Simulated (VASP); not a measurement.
# Si8O17: results and run times by method

The system is a supercell of composition Si8O17 with a charge of −2 per cell. A run at the r²SCANh level (25 atoms, 1×1×1 k mesh) needed 4.5 min in VASP, with 1 MPI rank on an AMD EPYC (Zen 5).

Cell: 25 atoms, edges of 8.726, 8.726 and 7.186 Å, angles of 65.7°, 65.7° and 48.6°, 14.65 Å³ per atom. Single points with forces and stress, run with VASP 6.6.1. Settings: a 1×1×1 k mesh; no spin polarisation.

| Method | Basis | Largest force (eV/Å) | Wall time | Hardware | Notes |
| --- | --- | --- | --- | --- | --- |
| PBE | PAW (O, Si), 520 eV | 0.131 | 2.6 min | 1 MPI rank, Intel Xeon Platinum 8259CL (Cascade Lake) |  |
| r²SCANh | PAW (O, Si), 580 eV | 0.803 | 4.5 min | 1 MPI rank, AMD EPYC (Zen 5) | PRECFOCK = Fast |

No ratio is drawn from the two times, since the runs differ in hardware and settings. The time of r²SCANh includes a first step with PBE, which took 50 s.

Each step of the r²SCANh run was launched with `mpirun -np 1 vasp_gam > vasp.out`.

Times are wall-clock times, each measured once on a shared host, where other jobs can slow it. The 1×1×1 mesh is coarse, and a denser one would cost more. The results hold for the settings shown, and need not be converged.
